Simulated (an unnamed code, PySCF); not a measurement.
# C5H10O2 at 10 levels of theory: results, times and hardware

C5H10O2 has 17 atoms, and is taken here as neutral and with spin multiplicity 1.

Neighbour distances: C–O 1.25 to 1.26 Å, C–C 1.41 to 1.49 Å, C–H 1.10 to 1.28 Å. No bond of normal length joins CHO2 and C4H9, which come within 1.35 Å. The geometry comes from a search for a transition state. Single points, computed with PySCF 2.14.0. Settings: density fitting. Each one ran with 4 threads of an Intel Xeon Platinum 8488C (Sapphire Rapids).

| Method | Basis | Energy (hartree) | Correlation energy (hartree) | HOMO–LUMO gap (eV) | Dipole (D) | Wall time | Notes |
| --- | --- | --- | --- | --- | --- | --- | --- |
| PBE-D4 | def2-TZVPP (357 functions) | −346.68281 | – | 3.10 | 2.86 | 33 s |  |
| SVWN5 | def2-TZVPP (357 functions) | −344.19824 | – | 3.10 | 2.87 | 33 s |  |
| r²SCAN-D4 | def2-TZVPP (357 functions) | −346.90359 | – | 3.53 | 3.04 | 68 s |  |
| B3LYP-D4 | def2-TZVPP (357 functions) | −347.11909 | – | 4.87 | 3.15 | 28 s |  |
| PBE0-D4 | def2-TZVPP (357 functions) | −346.69492 | – | 5.29 | 3.17 | 28 s |  |
| ωB97M-V | def2-TZVPP (357 functions) | −346.93527 | – | 9.60 | 3.31 | 2.6 min |  |
| B2PLYP | def2-TZVPP (357 functions) | −346.80318 | – | – | – | 37 s | 7 frozen orbitals |
| MP2 | def2-TZVPP (357 functions) | −346.28564 | −1.33542 | – | – | 9.0 s | 7 frozen orbitals |
| CCSD(T) | def2-SVP (148 functions) | −345.73277 | −1.18020 | – | – | 7.0 min | 7 frozen orbitals |

At the same numerical settings on the same kind of machine, ωB97M-V/def2-TZVPP took about 4.7 times as long as PBE-D4/def2-TZVPP, B2PLYP/def2-TZVPP about 1.1 times and MP2/def2-TZVPP about 0.27 times. A ratio under one can come from fewer iterations or a quieter host. No ratio to PBE-D4/def2-TZVPP is drawn for CCSD(T)/def2-SVP, since the runs differ in settings.

Neighbour distances: C–O 1.25 to 1.26 Å, C–C 1.41 to 1.49 Å, C–H 1.10 to 1.28 Å. No bond of normal length joins CHO2 and C4H9, which come within 1.35 Å. The geometry comes from a search for a transition state. Single points, computed with the unnamed code. Each one ran with 8 threads of an AMD EPYC 7R43 (Zen 3).

| Method | Basis | Energy (hartree) | Dipole (D) | Notes |
| --- | --- | --- | --- | --- |
| PBE-D4 | def2-TZVPP | −346.68263 | 2.87 | also forces |
| r²SCAN-D4 | def2-TZVPP | −346.90346 | 3.04 | also forces |
| PBE0-D4 | def2-TZVPP | −346.69483 | 3.18 | also forces |
| PBE-QIDH | def2-TZVPP | −346.62819 | – |  |
| MP2 | def2-TZVPP | −346.28610 | – |  |
| CCSD(T) | def2-TZVP (270 functions) | −346.36195 | – |  |

The CCSD(T)/def2-TZVP run was launched with `dft run input.yaml --threads 8 --pin off --max-ram 18432MiB --backend cpu --events-out ev --progress --plain --runs-dir out`.

Times are wall-clock times, each measured once on a shared host, where other jobs can slow it. The results hold for the settings shown, and need not be converged.
